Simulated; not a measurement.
# NH2SF at 3 levels of theory: results, times and hardware

NH2SF (SMILES N=[SH]F) has 5 atoms, and is taken here as neutral and with spin multiplicity 1. A run at the CCSD(T)/def2-TZVPP level (132 basis functions) finished in 9.9 s, on 2 threads of an Arm Neoverse V1. Every run below took under a minute.

Neighbour distances: S–F 1.66 Å, N–S 1.52 Å, S–H 1.37 Å, N–H 1.02 Å. Single points, computed with an electronic-structure code. Each run used 2 threads of an Arm Neoverse V1.
- PBE0 (def2-TZVPD, 141 functions; also forces): 2.0 s; energy −553.71484 hartree, HOMO–LUMO gap 7.36 eV, dipole 2.33 D
- CCSD(T) (def2-TZVPP, 132 functions; 7 frozen orbitals): 9.9 s; energy −553.27763 hartree, correlation energy −0.69892 hartree

No ratio is drawn from the two times, since the runs differ in settings.

Another geometry was used too. Neighbour distances: S–F 1.75 Å, N–S 1.52 Å, S–H 1.39 Å, N–H 1.01 Å. Single point, run with an electronic-structure code. Settings: def2-SVP (56 functions); no search from other starts. r²SCAN-D4 took 0.85 s on 2 threads of an Arm Neoverse V1. Result: energy −553.55063 hartree.

The CCSD(T)/def2-TZVPP run was launched with `dft run input.yaml --threads 2 --pin off --max-ram 4350MiB --events-out events.jsonl --progress --plain --runs-dir runs`.

Times are wall-clock times, each measured once on a shared host, where other jobs can slow it. The times of the program are those of a development build of December 2026. Unless noted, its times include a search for a lower state from other starts. The results hold for the settings shown, and need not be converged.
